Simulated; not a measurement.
# CH5BO at 11 levels of theory: results, times and hardware

CH5BO has 8 atoms, and is taken here as neutral and with spin multiplicity 1. A run at the CCSD(T)/def2-TZVPP level (163 basis functions) took 20 s, on 2 threads of an Arm Neoverse V2.

Neighbour distances include: C–O 1.50 Å, B–O 1.68 Å, B–C 1.55 Å, O–H 0.96 Å. Single points, computed with an electronic-structure code. Each run used 2 threads of an Arm Neoverse V2.

| Method | Basis | Energy (hartree) | Correlation energy (hartree) | HOMO–LUMO gap (eV) | Dipole (D) | Wall time | Notes |
| --- | --- | --- | --- | --- | --- | --- | --- |
| BLYP-D4 | def2-TZVPP (163 functions) | −141.15903 | – | 5.98 | – | 1.2 s |  |
| revPBE-D4 | def2-TZVPP (163 functions) | −141.17328 | – | 6.09 | – | 1.2 s |  |
| B97M-V | def2-TZVPP (163 functions) | −141.18972 | – | 6.74 | – | 6.0 s |  |
| r²SCAN-D4 | def2-TZVPP (163 functions) | −141.12190 | – | 6.97 | 2.65 | 2.8 s | also forces |
| CAM-B3LYP-D4 | def2-TZVPP (163 functions) | −141.14108 | – | 10.76 | – | 1.7 s |  |
| HSE06-D4 | def2-TZVPP (163 functions) | −141.02949 | – | 7.66 | – | 1.8 s |  |
| PBE0-D4 | def2-TZVPP (163 functions) | −141.03774 | – | 8.45 | – | 1.6 s |  |
| PBE-QIDH | def2-TZVPP (163 functions) | −141.01525 | – | – | – | 2.6 s | 3 frozen orbitals |
| MP2 | def2-QZVPP (321 functions) | −140.91302 | −0.56942 | – | – | 10 s | 3 frozen orbitals |
| RPA@PBE | def2-TZVPP (163 functions) | −141.19011 | −0.88440 | – | – | 2.7 s | 3 frozen orbitals |
| CCSD(T) | def2-TZVPP (163 functions) | −140.91717 | −0.58024 | – | – | 20 s | 3 frozen orbitals |

On like hardware and at like settings, PBE-QIDH/def2-TZVPP took about 2.2 times as long as BLYP-D4/def2-TZVPP, RPA@PBE/def2-TZVPP about 2.2 times and CCSD(T)/def2-TZVPP about 16 times. No ratio to BLYP-D4/def2-TZVPP is drawn for r²SCAN-D4/def2-TZVPP or MP2/def2-QZVPP, since the runs differ in settings.

The CCSD(T)/def2-TZVPP run was launched with `dft run in.yaml --threads 2 --pin off --events-out ev --progress --plain --max-ram 4352MiB`.

Times are wall-clock times, each measured once on a shared host, where other jobs can slow it. The times of the program are those of a development build of December 2026. Unless noted, its times include a search for a lower state from other starts. The results hold for the settings shown, and need not be converged.
